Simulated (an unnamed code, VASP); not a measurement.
# The cost of calculations on Zr3Pb2O8

The system is a slab of composition Zr3Pb2O8. A relaxation of the atoms at the r²SCAN level (13 atoms, 6×6×1 k mesh) needed 55 s in the unnamed code, on 4 threads of an Intel Xeon Platinum 8488C (Sapphire Rapids).

Starting cell: 13 atoms, edges of 4.159, 4.159 and 22.319 Å, angles of 90°. Relaxation of the atoms, run with the unnamed code. Further output: fields on a grid. Settings: plane waves to 500 eV with PAW (an earlier set); a 6×6×1 k mesh; no spin polarisation. r²SCAN took 55 s on 4 threads of an Intel Xeon Platinum 8488C (Sapphire Rapids). Result: gap 3.06 eV.

Another structure of this composition, at the start: 13 atoms, edges of 4.141, 4.141 and 22.282 Å, angles of 90°. Relaxation of the atoms, computed with VASP 6.6.1. Settings: plane waves to 520 eV with PAW (O, Pb_d, Zr_sv); a 6×6×1 k mesh; no spin polarisation; PBEsol. Result: gap 2.54 eV.

The r²SCAN run was launched with `dft run input.yaml --threads 4 --pin off --max-ram 10240MiB --backend cpu --events-out ev --progress --plain --runs-dir out`.

Times are wall-clock times, each measured once on a host shared with other jobs, which makes it rough. The times of the unnamed code are those of a development build of December 2026. Gaps lie between the cell's highest filled and lowest empty level on the k mesh. The results hold for the settings shown, and need not be converged.
